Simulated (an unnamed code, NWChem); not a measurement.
# Timings for C3H6O: PBE0 and more

C3H6O (SMILES CC[CH][O-]) has 10 atoms, and is taken here with a charge of −1 and with spin multiplicity 2. A run at the PBE0/def2-SVP level (86 basis functions) took 1.8 min in NWChem, on 1 thread of an AMD EPYC 7R43 (Zen 3).

Neighbour distances: C–O 1.31 Å, C–C 1.52 to 1.54 Å, C–H 1.09 to 1.12 Å. Single points with forces, run with NWChem 7.3.0. Settings: def2-SVP (86 functions); unrestricted. Each one ran with 1 thread of an AMD EPYC 7R43 (Zen 3).

| Method | Energy (hartree) | Wall time |
| --- | --- | --- |
| HF | −191.72397 | 27 s |
| PBE0 | −192.71736 | 1.8 min |

No ratio is drawn from the two times, since the runs differ in settings. The highest filled level lies above zero in at least one run, where the extra charge is then held only by the finite basis.

Another geometry was used too. Neighbour distances: C–O 1.26 Å, C–C 1.40 Å, C–H 1.09 to 1.31 Å. The geometry need not be a minimum. Single point, computed with the unnamed code. Settings: aug-pcseg-2 (322 functions); unrestricted; wPBEh. Result: energy −192.92149 hartree.

The PBE0/def2-SVP run was launched with `python run.py`.

Times are wall-clock times, each measured once on a host shared with other jobs, which makes it rough. The unnamed code was a development build of December 2026. Results belong to these settings; their convergence is not shown here.
